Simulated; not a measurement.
What HF and r²SCAN cost for GeSiAsH5

GeSiAsH5 (SMILES [GeH][SiH2][AsH2]) has 8 atoms, and is taken here as neutral and with spin multiplicity 1. A run at the r²SCAN-D4/def2-SVP level (107 basis functions) finished in 1.1 s, on 2 threads of an Intel Xeon 6975P-C (Granite Rapids). Every run below took under ten seconds.

Neighbour distances include: Si–As 2.36 Å, Ge–Si 2.36 Å, As–H 1.50 to 1.54 Å, Ge–H 1.61 Å. Single points, run with an electronic-structure code. Hardware for each run: 2 threads of an Intel Xeon 6975P-C (Granite Rapids).

Method     Basis                     Energy (hartree)  HOMO–LUMO gap (eV)  Wall time  Notes
r²SCAN-D4  def2-SVP (107 functions)  −4604.68099       2.87                1.1 s      no search from other starts
HF         STO-3G (50 functions)     −4549.49696       –                   0.22 s

No ratio is drawn from the two times, since the runs differ in settings.

The r²SCAN-D4/def2-SVP run was launched with:
    dft run input.yaml --threads 2 --pin off --max-ram 4350MiB --events-out events.jsonl --progress --plain --runs-dir runs

Times are wall-clock times, each measured once on a shared host, where other jobs can slow it. The times of the program are those of a development build of December 2026. Unless noted, its times include a search for a lower state from other starts. Results belong to these settings; their convergence is not shown here.
